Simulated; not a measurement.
The cost of calculations on MoRh2

The system is a crystal of composition MoRh2. A run at the r²SCAN level (3 atoms, 16×16×16 k mesh) needed 71 s, on 1 thread of an Arm Neoverse V2. Every run below took under five minutes.

Cell: 3 atoms, space group Immm, edges of 4.764 Å, angles of 146.7°, 132.2° and 59.5°, 14.53 Å³ per atom. Single points with forces and stress, run with an electronic-structure code. Settings: a 16×16×16 k mesh; no spin polarisation. Hardware for each run: 1 thread of an Arm Neoverse V2.

Method  Basis        Gap (eV)  Pressure (GPa)  Wall time  Notes
PBE     PAW, 420 eV  none      0.0             1.7 min    also bands on a path, DOS, Bader charges, populations and fields on a grid
r²SCAN  PAW, 500 eV  none      −5.3            71 s

No ratio is drawn from the two times, since the runs differ in settings.

The r²SCAN run was launched with:
    dft run input.yaml --threads 1 --pin off --max-ram 2560MiB --backend cpu --events-out ev --progress --plain --runs-dir out

Times are wall-clock times, each measured once on a host shared with other jobs, which makes it rough. The times of the program are those of a development build of December 2026. The results hold for the settings shown, and need not be converged.
